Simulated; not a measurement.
# C4H2F2Ti at 11 levels of theory: results, times and hardware

C4H2F2Ti (SMILES C#[C][Ti]([F])([F])[C]#C) has 9 atoms, and is taken here as neutral and with spin multiplicity 1. A run at the CCSD(T)/def2-TZVPP level (278 basis functions) finished in 7.3 min, on 4 threads of an Intel Xeon Platinum 8488C (Sapphire Rapids). Every run below took under ten minutes.

Neighbour distances: Ti–F 1.74 Å, Ti–C 2.01 Å, C–C 1.21 Å, C–H 1.07 Å. Single points, run with an electronic-structure code. Each run used 4 threads of an Intel Xeon Platinum 8488C (Sapphire Rapids).

| Method | Basis | Energy (hartree) | Correlation energy (hartree) | HOMO–LUMO gap (eV) | Dipole (D) | Wall time | Notes |
| --- | --- | --- | --- | --- | --- | --- | --- |
| LDA | def2-TZVPP (278 functions) | −1198.23983 | – | 3.01 | – | 2.2 s |  |
| BLYP-D4 | def2-TZVPP (278 functions) | −1202.95987 | – | 3.00 | – | 3.3 s |  |
| B97M-V | def2-TZVPP (278 functions) | −1202.67731 | – | 3.35 | – | 9.0 s |  |
| r²SCAN-D4 | def2-TZVPP (278 functions) | −1202.75976 | – | 3.35 | 2.04 | 5.5 s | also forces |
| CAM-B3LYP-D4 | def2-TZVPP (278 functions) | −1202.85046 | – | 7.35 | – | 5.5 s |  |
| HSE06-D4 | def2-TZVPP (278 functions) | −1202.33621 | – | 4.25 | – | 5.5 s |  |
| PBE0-D4 | def2-TZVPP (278 functions) | −1202.36103 | – | 5.02 | – | 4.5 s |  |
| B2PLYP | def2-TZVPP (278 functions) | −1202.55821 | – | – | – | 13 s | 11 frozen orbitals |
| MP2 | def2-QZVPP (495 functions) | −1201.74956 | −1.63819 | – | – | 35 s | 11 frozen orbitals |
| RPA@PBE | def2-TZVPP (278 functions) | −1202.28957 | −2.34575 | – | – | 14 s | 11 frozen orbitals |
| CCSD(T) | def2-TZVPP (278 functions) | −1201.68630 | −1.60470 | – | – | 7.3 min | 11 frozen orbitals |

With matching settings and hardware, B2PLYP/def2-TZVPP took about 5.9 times as long as LDA/def2-TZVPP, RPA@PBE/def2-TZVPP about 6.3 times and CCSD(T)/def2-TZVPP about 200 times. No ratio to LDA/def2-TZVPP is drawn for r²SCAN-D4/def2-TZVPP or MP2/def2-QZVPP, since the runs differ in settings.

The CCSD(T)/def2-TZVPP run was launched with `dft run in.yaml --threads 4 --pin off --events-out ev --progress --plain --max-ram 11315MiB`.

Times are wall-clock times, each measured once on a host shared with other jobs, which makes it rough. The times of the program are those of a development build of December 2026. Unless noted, its times include a search for a lower state from other starts. The results hold for the settings shown, and need not be converged.
